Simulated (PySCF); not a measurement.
# Timings for NaH2S: CAM-B3LYP and PBE0

NaH2S has 4 atoms, and is taken here with a charge of +1 and with spin multiplicity 1. An NMR calculation at the PBE0/pcSseg-3 level (189 basis functions) finished in 21 s in PySCF, on 1 thread of an Arm Neoverse N1.

Neighbour distances: Na–S 2.78 Å, S–H 1.35 Å. TDDFT calculation with polarisability, run with PySCF 2.14.0 (with in-house routines). Settings: def2-TZVPD (99 functions); density fitting. CAM-B3LYP (6 singlets and 2 triplets) took 5.7 s on 1 thread of an Arm Neoverse N1. Result: lowest singlet excitation 6.29 eV, HOMO–LUMO gap 8.95 eV.

The geometry is the same as above. NMR calculation with field gradients, computed with PySCF 2.14.0 (with in-house routines). Settings: pcSseg-3 (189 functions); density fitting. PBE0 took 21 s on 1 thread of an Arm Neoverse N1. Result: mean H shielding 29.15 ppm, HOMO–LUMO gap 7.14 eV.

Each time is the wall time of a single run on a host shared with other jobs, which makes it rough. Results belong to these settings; their convergence is not shown here.
